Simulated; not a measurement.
# What HF and r²SCAN cost for C2H5BGa

C2H5BGa (SMILES CB[CH][Ga]) has 9 atoms, and is taken here as neutral and with spin multiplicity 2. A run at the r²SCAN-D4/def2-SVP level (99 basis functions) needed 3.3 s, on 2 threads of an Arm Neoverse V2. Every run below took under ten seconds.

Neighbour distances: Ga–C 2.07 Å, B–C 1.47 to 1.61 Å, C–H 1.09 to 1.10 Å, B–H 1.18 Å. Single points, computed with an electronic-structure code. Settings: unrestricted. Hardware for each run: 2 threads of an Arm Neoverse V2.
- r²SCAN-D4 (def2-SVP, 99 functions; no search from other starts): 3.3 s; energy −2028.45026 hartree
- HF (STO-3G, 38 functions): 3.6 s; energy −2003.03295 hartree

No cost ratio is given, since the runs differ in settings. ⟨S²⟩ of the unrestricted determinant reaches 1.60, against 0.75 for a pure spin state.

The r²SCAN-D4/def2-SVP run was launched with `dft run input.yaml --threads 2 --pin off --max-ram 4350MiB --events-out events.jsonl --progress --plain --runs-dir runs`.

Each time is the wall time of a single run on a shared host, where other jobs can slow it. The program was a development build of December 2026, and later builds may differ in speed. Unless noted, its times include a search for a lower state from other starts. The results hold for the settings shown, and need not be converged.
